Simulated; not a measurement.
# Timings for C4H10F3NTi: PBE, PBE0 and more

C4H10F3NTi has 19 atoms, and is taken here with a charge of −1 and with spin multiplicity 2. A run at the PBE0-D4/def2-SVP level (193 basis functions) took 22 s, on 4 threads of an Arm Neoverse V2. Every run below took under a minute.

Neighbour distances include: Ti–F 1.75 to 1.76 Å, Ti–N 1.85 Å, Ti–C 2.77 Å, C–N 1.46 Å. Single points, run with an electronic-structure code. Settings: def2-SVP (193 functions); unrestricted; no search from other starts. Each one ran with 4 threads of an Arm Neoverse V2.

| Method | Energy (hartree) | Wall time | Notes |
| --- | --- | --- | --- |
| PBE-D4 | −1361.17805 | 12 s | started from an earlier run |
| revPBE-D4 | −1361.73186 | 12 s | started from an earlier run |
| PBE0-D4 | −1361.22512 | 22 s |  |

No ratio to PBE-D4 is drawn for PBE0-D4, since the runs differ in settings. The highest filled level lies above zero in at least one run, where the extra charge is then held only by the finite basis.

The PBE0-D4 run was launched with `dft run in.yaml --threads 4 --pin off --events-out ev --progress --plain --max-ram 4787MiB`.

Each time is the wall time of a single run on a host shared with other jobs, which makes it rough. The times of the program are those of a development build of December 2026. Results belong to these settings; their convergence is not shown here.
